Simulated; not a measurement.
# Timings for Lu2CdSe4: PBE, HSE06 and more

The system is a crystal of composition Lu2CdSe4. A run at the HSE06 level (14 atoms, 2×2×2 k mesh) took 82 s, on one NVIDIA H100 GPU and 2 threads of an AMD EPYC 7R13 (Zen 3). Every run below took under five minutes.

Cell: 14 atoms, space group Fd-3m, edges of 8.171 Å, angles of 60°, 27.55 Å³ per atom. Single points with forces, stress and bands on a path, computed with an electronic-structure code. Settings: no spin polarisation. Each one ran with one NVIDIA H100 GPU and 2 threads of an AMD EPYC 7R13 (Zen 3).
- PBE (plane waves to 420 eV with PAW; 4×4×4 mesh): 17 s; gap 0.62 eV, pressure 1.3 GPa, largest force 0.004 eV/Å
- r²SCAN (plane waves to 500 eV with PAW; 4×4×4 mesh): 12 s; gap 1.09 eV, pressure 0.0 GPa, largest force 0.000 eV/Å
- HSE06 (plane waves to 420 eV with PAW; 2×2×2 mesh): 82 s; gap 1.52 eV, pressure 0.9 GPa, largest force 0.062 eV/Å
- PBE0 (plane waves to 420 eV with PAW; 2×2×2 mesh): 88 s; gap 2.20 eV, pressure 0.9 GPa, largest force 0.073 eV/Å

No ratio to PBE is drawn for r²SCAN, HSE06 or PBE0, since the runs differ in settings.

Starting cell: 14 atoms, space group Fd-3m, edges of 8.232 Å, angles of 60°, 28.17 Å³ per atom. Relaxation of cell and atoms, computed with an electronic-structure code. Settings: plane waves to 500 eV with PAW; a 4×4×4 k mesh; no spin polarisation. r²SCAN took 41 s on one NVIDIA H100 GPU and 2 threads of an AMD EPYC 7R13 (Zen 3). Result: relaxed volume 27.55 Å³/atom, gap 1.09 eV.

Each time is the wall time of a single run on a shared host, where other jobs can slow it. Other jobs may have used the GPU too. The times of the program are those of a development build of December 2026. Gaps are read on the k mesh, which can miss the band edges. Results belong to these settings; their convergence is not shown here.
